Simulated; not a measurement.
# Timings for Li2In30P32: PBEsol and HSE06

The system is a supercell of composition Li2In30P32. A run at the HSE06 level (64 atoms, 1×1×1 shifted k mesh) took 46 s, on one NVIDIA GB300 GPU and 8 threads of an Arm Neoverse V2. Every run below took under a minute.

Cell: 64 atoms, edges of 11.756 Å, angles of 90°, 25.39 Å³ per atom. Single point with forces, populations and analysis of states, run with an electronic-structure code. Settings: plane waves to 420 eV with PAW; a 1×1×1 shifted k mesh; no spin polarisation; symmetry off. HSE06 took 46 s on one NVIDIA GB300 GPU and 8 threads of an Arm Neoverse V2. Result: largest force 0.067 eV/Å.

At one k point in this cell, the results of HSE06 may be off.

Starting cell: 64 atoms, edges of 11.756 Å, angles of 90°, 25.39 Å³ per atom. Its atoms' positions may differ from those above. Relaxation of the atoms, computed with an electronic-structure code. Further output: populations. Settings: plane waves to 420 eV with PAW; a 1×1×1 shifted k mesh; no spin polarisation; symmetry off. PBEsol took 5.4 s on one NVIDIA GB200 GPU and 8 threads of an Arm Neoverse V2. Result: gap 0.21 eV.

The HSE06 run was launched with `dft run in.yaml --threads 8 --pin off --max-ram 118750MiB --runs-dir r --events-out ev --progress --plain --backend cuda --devices 0,`.

Times are wall-clock times, each measured once on a shared host, where other jobs can slow it. Other jobs may have used the GPU too. The times of the program are those of a development build of December 2026. Gaps lie between the cell's highest filled and lowest empty level on the k mesh. The results hold for the settings shown, and need not be converged.
